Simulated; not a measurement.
The cost of calculations on Be

The system is a crystal of composition Be. A run at the r²SCAN level (1 atom, 12×12×13 k mesh) needed 1.6 s, on 2 threads of an Arm Neoverse V2.

Cell: 1 atom, space group P4/mmm, edges of 2.233, 2.233 and 2.066 Å, angles of 90°, 10.30 Å³ per atom. Single points with forces, stress, bands on a path and fields on a grid, computed with an electronic-structure code. Settings: a 12×12×13 k mesh; no spin polarisation. Hardware for each run: 2 threads of an Arm Neoverse V2.

Method  Basis        Gap (eV)  Pressure (GPa)  Wall time
LDA     PAW, 420 eV  none      −3.3            0.74 s
revPBE  PAW, 420 eV  none      1.8             0.78 s
r²SCAN  PAW, 500 eV  none      0.0             1.6 s

No ratio to LDA is drawn for r²SCAN, since the runs differ in settings.

The r²SCAN run was launched with:
    dft run input.yaml --threads 2 --pin off --max-ram 5632MiB --backend cpu --events-out ev --progress --plain --runs-dir out

Times are wall-clock times, each measured once on a shared host, where other jobs can slow it. The program was a development build of December 2026, and later builds may differ in speed. The results hold for the settings shown, and need not be converged.
